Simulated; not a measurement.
# How long does r²SCAN take for Mo16H?

The system is a supercell of composition Mo16H. A run at the r²SCAN level (17 atoms, 3×3×3 k mesh) needed 5.2 s, on 8 threads of an AMD EPYC 9R45 (Zen 5). Every run below took under ten seconds.

Cell: 17 atoms, edges of 6.323 Å, angles of 90°, 14.87 Å³ per atom. Single points with forces, computed with an electronic-structure code. Settings: a 3×3×3 k mesh; no spin polarisation. Each one ran with 8 threads of an AMD EPYC 9R45 (Zen 5).
- LDA (plane waves to 420 eV with PAW (an earlier set)): 2.8 s; no gap, largest force 0.087 eV/Å
- PBEsol (plane waves to 420 eV with PAW (an earlier set)): 2.8 s; no gap, largest force 0.029 eV/Å
- r²SCAN (plane waves to 500 eV with PAW (an earlier set)): 5.2 s; no gap, largest force 0.150 eV/Å

No ratio to LDA is drawn for r²SCAN, since the runs differ in settings.

The r²SCAN run was launched with `dft run input.yaml --threads 8 --pin off --max-ram 18841MiB --backend cpu --events-out ev --progress --plain --runs-dir out`.

Times are wall-clock times, each measured once on a shared host, where other jobs can slow it. The program was a development build of December 2026, and later builds may differ in speed. Results belong to these settings; their convergence is not shown here.
